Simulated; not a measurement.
# How long does PBE0 take for Na2Br2?

Na2Br2 has 4 atoms, and is taken here with a charge of +1 and with spin multiplicity 2. A run at the PBE0-D4/def2-TZVP level (160 basis functions) finished in 4.0 s, on 4 threads of an Intel Xeon Platinum 8581C (Emerald Rapids), building on an earlier run. Every run below took under ten seconds.

Neighbour distances: Br–Br 2.98 Å, Na–Br 2.83 Å. Single points, run with an electronic-structure code. Settings: def2-TZVP (160 functions); unrestricted; no search from other starts; started from an earlier run. Hardware for each run: 4 threads of an Intel Xeon Platinum 8581C (Emerald Rapids).
- PBE-D4: 2.2 s; energy −5471.81880 hartree
- PBE0-D4: 4.0 s; energy −5472.02624 hartree

No ratio is drawn from the two times, because of a start from an earlier run.

The PBE0-D4 run was launched with `dft run in.yaml --threads 4 --pin off --events-out ev --progress --plain --max-ram 3916MiB`.

Each time is the wall time of a single run on a host shared with other jobs, which makes it rough. The program was a development build of December 2026, and later builds may differ in speed. The results hold for the settings shown, and need not be converged.
